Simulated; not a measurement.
# SrPdH3 at 2 levels of theory: results, times and hardware

The system is a crystal of composition SrPdH3. A relaxation of cell and atoms at the r²SCAN level (5 atoms, 10×10×10 k mesh) needed 35 s, on 1 thread of an Intel Xeon Platinum 8259CL (Cascade Lake). Every run below took under a minute.

Starting cell: 5 atoms, space group Pm-3m, edges of 3.828 Å, angles of 90°, 11.22 Å³ per atom. Relaxations of cell and atoms, computed with an electronic-structure code. Settings: a 10×10×10 k mesh; no spin polarisation.

| Method | Basis | Relaxed volume (Å³/atom) | Gap (eV) | Wall time | Hardware |
| --- | --- | --- | --- | --- | --- |
| PBE | PAW, 420 eV | 11.38 | none | 16 s | 1 thread, Arm Neoverse V1 |
| r²SCAN | PAW, 500 eV | 11.19 | none | 35 s | 1 thread, Intel Xeon Platinum 8259CL (Cascade Lake) |

No cost ratio is given, since the runs differ in hardware and settings.

The r²SCAN run was launched with `dft run input.yaml --threads 1 --pin off --max-ram 2560MiB --backend cpu --events-out ev --progress --plain --runs-dir out`.

Times are wall-clock times, each measured once on a host shared with other jobs, which makes it rough. The times of the program are those of a development build of December 2026. Results belong to these settings; their convergence is not shown here.
